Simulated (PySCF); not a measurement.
# Timings for C7H10F6: PBE and PBE0

C7H10F6 (SMILES CC(CC(C)C(F)(F)F)C(F)(F)F) has 23 atoms, and is taken here as neutral and with spin multiplicity 1. An NMR calculation at the PBE0/pcSseg-1 level (271 basis functions) finished in 85 s in PySCF, on 1 thread of an Arm Neoverse V2. Every run below took under five minutes.

Neighbour distances: C–F 1.34 to 1.35 Å, C–C 1.53 to 1.54 Å, C–H 1.09 Å. NMR calculations, computed with PySCF 2.14.0 (with in-house routines). Settings: density fitting. Each run used 1 thread of an Arm Neoverse V2.

| Method | Basis | Mean C shielding (ppm) | Mean H shielding (ppm) | HOMO–LUMO gap (eV) | Wall time |
| --- | --- | --- | --- | --- | --- |
| PBE | 6-31G* (202 functions) | 133.8 | 30.77 | 9.37 | 63 s |
| PBE0 | pcSseg-1 (271 functions) | 127.0 | 30.12 | 11.09 | 85 s |

No cost ratio is given, since the runs differ in settings.

Times are wall-clock times, each measured once on a shared host, where other jobs can slow it. Results belong to these settings; their convergence is not shown here.
